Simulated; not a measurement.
# C3H3KO at 2 levels of theory: results, times and hardware

C3H3KO has 8 atoms, and is taken here as neutral and with spin multiplicity 1. A run at the r²SCAN-D4/def2-SVP level (95 basis functions) finished in 3.3 s, on 2 threads of an Intel Xeon at 2.5 GHz (Skylake/Cascade Lake). Every run below took under ten seconds.

Neighbour distances include: K–C 2.63 to 3.27 Å, C–O 1.21 Å, C–C 1.34 to 1.43 Å, K–H 2.28 Å. Single points, computed with an electronic-structure code. Each one ran with 2 threads of an Intel Xeon at 2.5 GHz (Skylake/Cascade Lake).

| Method | Basis | Energy (hartree) | HOMO–LUMO gap (eV) | Wall time | Notes |
| --- | --- | --- | --- | --- | --- |
| r²SCAN-D4 | def2-SVP (95 functions) | −790.84401 | 2.84 | 3.3 s | no search from other starts |
| HF | STO-3G (36 functions) | −780.76235 | – | 0.45 s |  |

No ratio is drawn from the two times, since the runs differ in settings.

The r²SCAN-D4/def2-SVP run was launched with `dft run input.yaml --threads 2 --pin off --max-ram 4350MiB --events-out events.jsonl --progress --plain --runs-dir runs`.

Times are wall-clock times, each measured once on a host shared with other jobs, which makes it rough. The program was a development build of December 2026, and later builds may differ in speed. Unless noted, its times include a search for a lower state from other starts. The results hold for the settings shown, and need not be converged.
